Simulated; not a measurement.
# Timings for C5H6N2Si: HF and r²SCAN

C5H6N2Si (SMILES C#Cn1cncc1[SiH3]) has 14 atoms, and is taken here as neutral and with spin multiplicity 1. A run at the r²SCAN-D4/def2-SVP level (146 basis functions) finished in 6.6 s, on 2 threads of an Intel Xeon at 2.5 GHz (Skylake/Cascade Lake).

Neighbour distances include: Si–C 1.87 Å, C–N 1.30 to 1.38 Å, C–C 1.20 to 1.37 Å, Si–H 1.46 to 1.47 Å. Single points, run with an electronic-structure code. Each one ran with 2 threads of an Intel Xeon at 2.5 GHz (Skylake/Cascade Lake).

| Method | Basis | Energy (hartree) | HOMO–LUMO gap (eV) | Wall time | Notes |
| --- | --- | --- | --- | --- | --- |
| r²SCAN-D4 | def2-SVP (146 functions) | −592.52721 | 4.75 | 6.6 s | no search from other starts |
| HF | STO-3G (50 functions) | −583.48832 | – | 1.2 s |  |

No ratio is drawn from the two times, since the runs differ in settings.

The r²SCAN-D4/def2-SVP run was launched with `dft run input.yaml --threads 2 --pin off --max-ram 5220MiB --events-out events.jsonl --progress --plain --runs-dir runs`.

Each time is the wall time of a single run on a shared host, where other jobs can slow it. The program was a development build of December 2026, and later builds may differ in speed. Unless noted, its times include a search for a lower state from other starts. Results belong to these settings; their convergence is not shown here.
